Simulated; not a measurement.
How long does CCSD(T) take for C6H9FS?

C6H9FS (SMILES FCCC1=CSCC1) has 17 atoms, and is taken here as neutral and with spin multiplicity 1. A run at the CCSD(T)/def2-SVP level (161 basis functions) took 60 s, on 4 threads of an Arm Neoverse V1. Every run below took under five minutes.

Neighbour distances: C–S 1.77 to 1.85 Å, C–F 1.39 Å, C–C 1.34 to 1.53 Å, C–H 1.09 to 1.11 Å. Single points, run with an electronic-structure code. Each run used 4 threads of an Arm Neoverse V1.

Method   Basis                       Energy (hartree)  Correlation energy (hartree)  Wall time  Notes
MP2      def2-TZVPP (385 functions)  −730.95450        −1.41973                      17 s       12 frozen orbitals
CCSD(T)  def2-SVP (161 functions)    −730.26408        −1.24824                      60 s       12 frozen orbitals

No ratio is drawn from the two times, since the runs differ in settings.

Another geometry was used too. Neighbour distances: C–S 1.75 to 1.84 Å, C–F 1.37 Å, C–C 1.33 to 1.53 Å, C–H 1.07 to 1.10 Å. Single point, computed with an electronic-structure code. Settings: def2-SVP (161 functions); no search from other starts. r²SCAN-D4 took 2.6 s on 4 threads of an Arm Neoverse V1. Result: energy −731.48506 hartree.

The CCSD(T)/def2-SVP run was launched with:
    dft run input.yaml --threads 4 --pin off --max-ram 7830MiB --events-out events.jsonl --progress --plain --runs-dir runs

Times are wall-clock times, each measured once on a host shared with other jobs, which makes it rough. The program was a development build of December 2026, and later builds may differ in speed. Unless noted, its times include a search for a lower state from other starts. The results hold for the settings shown, and need not be converged.
